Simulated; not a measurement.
# C6H6BN at 3 levels of theory: results, times and hardware

C6H6BN (SMILES CB1C=CC(C#N)=C1) has 14 atoms, and is taken here as neutral and with spin multiplicity 1. A run at the CCSD(T)/def2-SVP level (142 basis functions) took 77 s, on 2 threads of an Intel Xeon at 2.5 GHz (Skylake/Cascade Lake).

Neighbour distances: C–N 1.16 Å, C–C 1.34 to 1.51 Å, B–C 1.55 to 1.60 Å, C–H 1.09 to 1.11 Å. Single points, run with an electronic-structure code. Each one ran with 2 threads of an Intel Xeon at 2.5 GHz (Skylake/Cascade Lake).
- MP2 (def2-TZVPP, 332 functions; 8 frozen orbitals): 38 s; energy −311.12046 hartree, correlation energy −1.21677 hartree
- CCSD(T) (def2-SVP, 142 functions; 8 frozen orbitals): 77 s; energy −310.66458 hartree, correlation energy −1.10396 hartree

No cost ratio is given, since the runs differ in settings.

Another geometry was used too. Neighbour distances: C–N 1.15 Å, C–C 1.33 to 1.50 Å, B–C 1.56 to 1.58 Å, C–H 1.08 to 1.09 Å. Single point, run with an electronic-structure code. Settings: def2-SVP (142 functions); no search from other starts. r²SCAN-D4 took 11 s on 2 threads of an Intel Xeon at 2.5 GHz (Skylake/Cascade Lake). Result: energy −311.37110 hartree, HOMO–LUMO gap 2.07 eV.

The CCSD(T)/def2-SVP run was launched with `dft run input.yaml --threads 2 --pin off --max-ram 5220MiB --events-out events.jsonl --progress --plain --runs-dir runs`.

Each time is the wall time of a single run on a shared host, where other jobs can slow it. The times of the program are those of a development build of December 2026. Unless noted, its times include a search for a lower state from other starts. Results belong to these settings; their convergence is not shown here.
